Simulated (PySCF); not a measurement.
# The cost of calculations on C2H12BOPSi2

C2H12BOPSi2 (SMILES CB(C)P[SiH2]O[SiH3]) has 19 atoms, and is taken here as neutral and with spin multiplicity 1. An NMR calculation at the B3LYP/pcSseg-1 level (200 basis functions) finished in 85 s in PySCF, on 1 thread of an Arm Neoverse N1. Every run below took under five minutes.

Neighbour distances include: Si–P 2.23 Å, Si–O 1.62 Å, B–P 1.87 Å, B–C 1.58 Å. NMR calculations with fields on a grid, run with PySCF 2.14.0 (with in-house routines). Settings: pcSseg-1 (200 functions); density fitting. Each run used 1 thread of an Arm Neoverse N1.
- B3LYP: 85 s; mean C shielding 163.3 ppm, mean H shielding 28.88 ppm, HOMO–LUMO gap 5.70 eV
- PBE0 (also field gradients): 93 s; mean C shielding 167.6 ppm, mean H shielding 28.70 ppm, HOMO–LUMO gap 6.08 eV

No cost ratio is given, since the runs differ in settings.

Times are wall-clock times, each measured once on a host shared with other jobs, which makes it rough. Results belong to these settings; their convergence is not shown here.
